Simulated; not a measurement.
# The cost of calculations on AlPNH6F

AlPNH6F has 10 atoms, and is taken here as neutral and with spin multiplicity 1. A geometry optimisation at the PBE0-D4/def2-SVP level (94 basis functions) finished in 1.8 min, on 2 threads of an Intel Xeon at 2.5 GHz (Skylake/Cascade Lake). Every run below took under five minutes.

Neighbour distances at the start include: Al–P 2.30 Å, Al–N 1.77 Å, P–H 1.43 Å, Al–H 1.59 Å. No bond of normal length joins AlPNH5 and HF, which come within 2.62 Å. Geometry optimisation, run with an electronic-structure code. Settings: def2-SVP (94 functions). PBE0-D4 took 1.8 min on 2 threads of an Intel Xeon at 2.5 GHz (Skylake/Cascade Lake). Result: energy −741.32722 hartree, dipole 1.29 D.

Neighbour distances at the start include: Al–P 2.31 Å, Al–N 1.79 Å, P–H 1.44 Å, Al–H 1.59 Å. No bond of normal length joins AlPNH5 and HF, which come within 2.03 Å. Geometry optimisation, computed with an electronic-structure code. Settings: 6-31G* (80 functions). BLYP-D4 took 24 s on 1 thread of an Intel Xeon 6975P-C (Granite Rapids). Result: energy −741.94545 hartree, dipole 2.26 D.

The PBE0-D4/def2-SVP run was launched with `dft run input.yaml --threads 2 --pin off --max-ram 3072MiB --backend cpu --events-out ev --progress --plain --runs-dir out`.

Each time is the wall time of a single run on a shared host, where other jobs can slow it. The program was a development build of December 2026, and later builds may differ in speed. Unless noted, its times include a search for a lower state from other starts. Results belong to these settings; their convergence is not shown here.
